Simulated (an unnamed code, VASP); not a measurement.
Timings for Ga2PN: PBE, HSE06 and more

The system is a crystal of composition Ga2PN. A run at the HSE06 level (8 atoms, 4×2×4 k mesh) finished in 30 s in the unnamed code, on one NVIDIA H100 GPU and 2 threads of an AMD EPYC 7R13 (Zen 3).

Cell: 8 atoms, space group Pmn2_1, edges of 3.493, 6.158 and 5.720 Å, angles of 90°, 15.38 Å³ per atom. Single points with forces, stress and bands on a path, run with the unnamed code. Settings: no spin polarisation.

Method  Basis        k mesh  Gap (eV)  Pressure (GPa)  Largest force (eV/Å)  Wall time  Hardware
PBE     PAW, 420 eV  8×4×4   none      3.7             0.098                 19 s       2 threads, AMD EPYC 7R13 (Zen 3)
r²SCAN  PAW, 500 eV  8×4×4   0.08      0.0             0.010                 24 s       2 threads, AMD EPYC 7R13 (Zen 3)
HSE06   PAW, 420 eV  4×2×4   0.32      0.2             0.085                 30 s       1 × NVIDIA H100 + 2 threads, AMD EPYC 7R13 (Zen 3)

No ratio to PBE is drawn for r²SCAN or HSE06, since the runs differ in hardware or settings.

The cell is the same as above. Single points with forces and stress, computed with VASP 6.6.1. Settings: no spin polarisation.

Method  Basis                     k mesh  Gap (eV)  Pressure (GPa)  Largest force (eV/Å)  Hardware                      Notes
PBE     PAW (Ga_d, N, P), 600 eV  8×4×4   0.08      3.6             0.093                 1 MPI rank, AMD EPYC (Zen 5)
r²SCAN  PAW (Ga_d, N, P), 660 eV  8×4×4   0.08      0.2             0.084                 1 MPI rank, Intel Xeon        also fields on a grid
HSE06   PAW (Ga_d, N, P), 520 eV  4×2×4   0.32      0.1             0.061                 1 MPI rank, Intel Xeon

Starting cell: 8 atoms, space group Pmn2_1, edges of 3.549, 7.203 and 4.949 Å, angles of 90°, 15.81 Å³ per atom. Relaxation of cell and atoms, run with the unnamed code. Further output: fields on a grid. Settings: plane waves to 500 eV with PAW; a 6×4×6 k mesh; no spin polarisation. r²SCAN took 82 s on 4 threads of an Arm Neoverse V2. Result: relaxed volume 15.31 Å³/atom, gap 0.38 eV.

The r²SCAN (unnamed code, relaxation) run was launched with:
    dft run input.yaml --threads 4 --pin off --max-ram 6451MiB --backend cpu --events-out ev --progress --plain --runs-dir out

Each time is the wall time of a single run on a host shared with other jobs, which makes it rough. Other jobs may have used the GPU too. The times of the unnamed code are those of a development build of December 2026. Gaps are read on the k mesh, which can miss the band edges. The results hold for the settings shown, and need not be converged.
